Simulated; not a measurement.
What PBEsol and r²SCAN cost for ZrNbN3

The system is a crystal of composition ZrNbN3. A relaxation of cell and atoms at the r²SCAN+rVV10 level (5 atoms, 8×8×8 k mesh) took 3.0 min, on 2 threads of an Arm Neoverse V2.

Starting cell: 5 atoms, space group R3m, edges of 7.722 Å, angles of 23.9°, 13.29 Å³ per atom. Relaxation of cell and atoms, computed with an electronic-structure code. Further output: fields on a grid. Settings: plane waves to 500 eV with PAW; an 8×8×8 k mesh; no spin polarisation. r²SCAN+rVV10 took 3.0 min on 2 threads of an Arm Neoverse V2. Result: relaxed volume 13.09 Å³/atom, gap 1.55 eV.

Starting cell: 10 atoms, space group P1, edges of 15.333, 7.626 and 7.743 Å, angles of 24.2°, 24.2° and 24.5°, 13.49 Å³ per atom. Relaxation of cell and atoms, computed with an electronic-structure code. Further output: fields on a grid. Settings: plane waves to 420 eV with PAW; a 4×6×6 k mesh; no spin polarisation. PBEsol took 5.5 min on 2 threads of an Arm Neoverse V2. Result: relaxed volume 13.39 Å³/atom, gap 1.26 eV.

The r²SCAN+rVV10 run was launched with:
    dft run input.yaml --threads 2 --pin off --max-ram 2211MiB --backend cpu --events-out ev --progress --plain --runs-dir out

Each time is the wall time of a single run on a shared host, where other jobs can slow it. The program was a development build of December 2026, and later builds may differ in speed. Gaps are read on the k mesh, which can miss the band edges. The results hold for the settings shown, and need not be converged.
